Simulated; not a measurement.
What HF and r²SCAN cost for Si3ClF

Si3ClF has 5 atoms, and is taken here as neutral and with spin multiplicity 1. A run at the r²SCAN-D4/def2-SVP level (86 basis functions) needed 6.6 s, on 1 thread of an AMD EPYC (Zen 3).

Neighbour distances: Si–Cl 2.16 Å, Si–Si 2.23 to 2.26 Å, Si–F 1.69 Å. Single points, computed with an electronic-structure code. Hardware for each run: 1 thread of an AMD EPYC (Zen 3).

Method     Basis                    Energy (hartree)  HOMO–LUMO gap (eV)  Wall time  Notes
r²SCAN-D4  def2-SVP (86 functions)  −1427.82769       0.92                6.6 s      no search from other starts
HF         STO-3G (41 functions)    −1409.30279       –                   1.6 s

No ratio is drawn from the two times, since the runs differ in settings.

The r²SCAN-D4/def2-SVP run was launched with:
    dft run input.yaml --threads 1 --pin off --max-ram 2610MiB --events-out events.jsonl --progress --plain --runs-dir runs

Times are wall-clock times, each measured once on a shared host, where other jobs can slow it. The times of the program are those of a development build of December 2026. Unless noted, its times include a search for a lower state from other starts. Results belong to these settings; their convergence is not shown here.
